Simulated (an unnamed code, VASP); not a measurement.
# The cost of calculations on HF

The system is a crystal of composition HF. A relaxation of cell and atoms at the r²SCAN+rVV10 level (8 atoms, 2×10×6 k mesh) needed 81 s in the unnamed code, on 4 threads of an Arm Neoverse V1.

Starting cell: 8 atoms, space group Pnma, edges of 10.342, 2.255 and 3.986 Å, angles of 90°, 11.62 Å³ per atom. Relaxation of cell and atoms, run with the unnamed code. Settings: plane waves to 500 eV with PAW; a 2×10×6 k mesh; no spin polarisation. r²SCAN+rVV10 took 81 s on 4 threads of an Arm Neoverse V1. Result: relaxed volume 8.14 Å³/atom, gap 8.91 eV.

The cell is the same as at the start above. Single point with forces and stress, computed with VASP 6.6.1. Settings: plane waves to 520 eV with PAW (F, H); a 4×8×6 k mesh; no spin polarisation; PBEsol. Result: gap 7.89 eV, pressure −0.2 GPa, largest force 0.008 eV/Å.

A busy host probably lengthened the run of PBEsol.

The r²SCAN+rVV10 run was launched with `dft run input.yaml --threads 4 --pin off --max-ram 4608MiB --backend cpu --events-out ev --progress --plain --runs-dir out`.

Each time is the wall time of a single run on a shared host, where other jobs can slow it. The times of the unnamed code are those of a development build of December 2026. Gaps are read on the k mesh, which can miss the band edges. Results belong to these settings; their convergence is not shown here.
